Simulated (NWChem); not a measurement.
# GeN2H5 at 2 levels of theory: results, times and hardware

GeN2H5 (SMILES [NH][GeH2][NH2]) has 8 atoms, and is taken here as neutral and with spin multiplicity 2. A run at the B3LYP/6-31G* level (75 basis functions) needed 53 s in NWChem, on 1 thread of an Intel Xeon 6975P-C (Granite Rapids). Every run below took under a minute.

Neighbour distances: Ge–N 1.83 to 1.86 Å, Ge–H 1.54 to 1.55 Å, N–H 1.01 to 1.03 Å. Single points with forces, computed with NWChem 7.3.0. Settings: unrestricted. Each run used 1 thread of an Intel Xeon 6975P-C (Granite Rapids).
- HF (3-21G, 50 functions): 3.9 s; energy −2176.50456 hartree, dipole 2.51 D
- B3LYP (6-31G*, 75 functions; Cartesian functions): 53 s; energy −2189.20738 hartree, dipole 1.96 D

No cost ratio is given, since the runs differ in settings.

The B3LYP/6-31G* run was launched with `nwchem struct.nw > struct.out`.

Each time is the wall time of a single run on a host shared with other jobs, which makes it rough. Results belong to these settings; their convergence is not shown here.
